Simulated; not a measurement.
# What PBE and HSE06 cost for Al3Bi2P

The system is a crystal of composition Al3Bi2P. A run at the HSE06 level (6 atoms, 6×6×6 k mesh) needed 2.0 min, on one NVIDIA H100 GPU and 2 threads of an AMD EPYC 7R13 (Zen 3).

Cell: 6 atoms, space group I-4m2, edges of 9.603 Å, angles of 154.3°, 154.3° and 36.7°, 27.75 Å³ per atom. Single points with forces and stress, run with an electronic-structure code. Settings: no spin polarisation.

| Method | Basis | k mesh | Gap (eV) | Pressure (GPa) | Largest force (eV/Å) | Wall time | Hardware | Notes |
| --- | --- | --- | --- | --- | --- | --- | --- | --- |
| PBE | PAW, 420 eV | 6×6×6 | 0.08 | 1.4 | 0.094 | 3.3 s | 4 threads, Arm Neoverse V2 |  |
| r²SCAN | PAW, 500 eV | 8×8×8 | 0.48 | 0.0 | 0.002 | 19 s | 2 threads, AMD EPYC 7R13 (Zen 3) | also bands on a path |
| HSE06 | PAW, 420 eV | 6×6×6 | 0.66 | −0.3 | 0.029 | 2.0 min | 1 × NVIDIA H100 + 2 threads, AMD EPYC 7R13 (Zen 3) | also bands on a path |

No ratio to PBE is drawn for r²SCAN or HSE06, since the runs differ in hardware and settings. The gap is 0.58 eV wider with HSE06 than with PBE.

Starting cell: 6 atoms, space group I-4m2, edges of 9.686 Å, angles of 154.3°, 154.3° and 36.7°, 28.49 Å³ per atom. Relaxation of cell and atoms, run with an electronic-structure code. Settings: plane waves to 500 eV with PAW; an 8×8×8 k mesh; no spin polarisation. r²SCAN took 80 s on 2 threads of an AMD EPYC 7R13 (Zen 3). Result: relaxed volume 27.75 Å³/atom, gap 0.48 eV.

The r²SCAN (relaxation) run was launched with `dft run input.yaml --threads 2 --pin off --max-ram 20275MiB --backend cpu --events-out ev --progress --plain --runs-dir out`.

Times are wall-clock times, each measured once on a host shared with other jobs, which makes it rough. Other jobs may have used the GPU too. The program was a development build of December 2026, and later builds may differ in speed. Gaps are read on the k mesh, which can miss the band edges. The results hold for the settings shown, and need not be converged.
